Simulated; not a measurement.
# Timings for B2Si3H10: HF and r²SCAN

B2Si3H10 (SMILES B[SiH2][SiH](B)[SiH3]) has 15 atoms, and is taken here as neutral and with spin multiplicity 1. A run at the r²SCAN-D4/def2-SVP level (132 basis functions) finished in 1.8 s, on 2 threads of an Intel Xeon Platinum 8488C (Sapphire Rapids). Every run below took under ten seconds.

Neighbour distances: Si–Si 2.33 to 2.41 Å, B–Si 1.92 to 1.93 Å, Si–H 1.46 to 1.48 Å, B–H 1.17 Å. Single points, computed with an electronic-structure code. Each one ran with 2 threads of an Intel Xeon Platinum 8488C (Sapphire Rapids).

| Method | Basis | Energy (hartree) | HOMO–LUMO gap (eV) | Wall time | Notes |
| --- | --- | --- | --- | --- | --- |
| r²SCAN-D4 | def2-SVP (132 functions) | −923.66581 | 3.75 | 1.8 s | no search from other starts |
| HF | STO-3G (47 functions) | −911.35088 | – | 0.24 s |  |

No ratio is drawn from the two times, since the runs differ in settings.

The r²SCAN-D4/def2-SVP run was launched with `dft run input.yaml --threads 2 --pin off --max-ram 5220MiB --events-out events.jsonl --progress --plain --runs-dir runs`.

Each time is the wall time of a single run on a shared host, where other jobs can slow it. The program was a development build of December 2026, and later builds may differ in speed. Unless noted, its times include a search for a lower state from other starts. The results hold for the settings shown, and need not be converged.
